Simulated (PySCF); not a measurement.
# The cost of calculations on C4H13GaO2Si

C4H13GaO2Si (SMILES [SiH3]OC1CC[O+]([GaH3-])C1) has 21 atoms, and is taken here as neutral and with spin multiplicity 1. An NMR calculation at the PBE0/pcSseg-1 level (232 basis functions) needed 46 s in PySCF, on 1 thread of an Arm Neoverse V2. Every run below took under a minute.

Neighbour distances include: Ga–O 2.12 Å, Si–O 1.67 Å, C–O 1.41 to 1.44 Å, C–C 1.51 to 1.52 Å. NMR calculations, run with PySCF 2.14.0 (with in-house routines). Settings: pcSseg-1 (232 functions); density fitting. Each one ran with 1 thread of an Arm Neoverse V2.

| Method | Mean C shielding (ppm) | Mean H shielding (ppm) | HOMO–LUMO gap (eV) | Wall time | Notes |
| --- | --- | --- | --- | --- | --- |
| PBE0 | 118.0 | 27.27 | 8.02 | 46 s | continuum solvent, chloroform; also field gradients |
| ωB97X-D | 118.4 | 27.43 | 11.21 | 58 s |  |

No ratio is drawn from the two times, since the runs differ in settings.

Times are wall-clock times, each measured once on a shared host, where other jobs can slow it. The results hold for the settings shown, and need not be converged.
